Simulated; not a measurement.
# What PBE and r²SCAN cost for PtNi2Al3

The system is a crystal of composition PtNi2Al3. A run at the r²SCAN level (6 atoms, 12×12×4 k mesh) took 1.8 min, on 1 thread of an Intel Xeon Platinum 8488C (Sapphire Rapids). Every run below took under five minutes.

Cell: 6 atoms, space group P4/mmm, edges of 2.965, 2.965 and 8.874 Å, angles of 90°, 13.01 Å³ per atom. Single points with forces, stress, bands on a path, DOS, Bader charges, populations and fields on a grid, computed with an electronic-structure code. Settings: a 12×12×4 k mesh; no spin polarisation. Hardware for each run: 1 thread of an Intel Xeon Platinum 8488C (Sapphire Rapids).
- PBE (plane waves to 420 eV with PAW): 72 s; no gap, pressure 0.0 GPa, largest force 0.000 eV/Å
- r²SCAN (plane waves to 500 eV with PAW): 1.8 min; no gap, pressure −4.9 GPa, largest force 0.019 eV/Å

No ratio is drawn from the two times, since the runs differ in settings.

The r²SCAN run was launched with `dft run input.yaml --threads 1 --pin off --max-ram 2560MiB --backend cpu --events-out ev --progress --plain --runs-dir out`.

Each time is the wall time of a single run on a shared host, where other jobs can slow it. The times of the program are those of a development build of December 2026. The results hold for the settings shown, and need not be converged.
